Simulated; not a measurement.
# The cost of calculations on C2H3F2GeN

C2H3F2GeN has 9 atoms, and is taken here with a charge of +1 and with spin multiplicity 2. A run at the B3LYP5/aug-cc-pVTZ level (358 basis functions) took 59 s, on 4 threads of an Arm Neoverse V1. Every run below took under five minutes.

Neighbour distances: Ge–F 1.72 Å, Ge–C 1.91 to 1.92 Å, C–N 1.15 Å, C–H 1.09 Å. Single points, run with an electronic-structure code. Settings: unrestricted. Each one ran with 4 threads of an Arm Neoverse V1.
- B3LYP5 (aug-cc-pVTZ, 358 functions): 59 s; energy −2409.02801 hartree
- r²SCAN50 (x2c-TZVPPall, 245 functions; also forces): 56 s; energy −2430.90620 hartree

No cost ratio is given, since the runs differ in settings.

The B3LYP5/aug-cc-pVTZ run was launched with `dft run in.yaml --threads 4 --pin off --events-out ev --progress --plain --max-ram 10444MiB`.

Each time is the wall time of a single run on a shared host, where other jobs can slow it. The program was a development build of December 2026, and later builds may differ in speed. Unless noted, its times include a search for a lower state from other starts. Results belong to these settings; their convergence is not shown here.
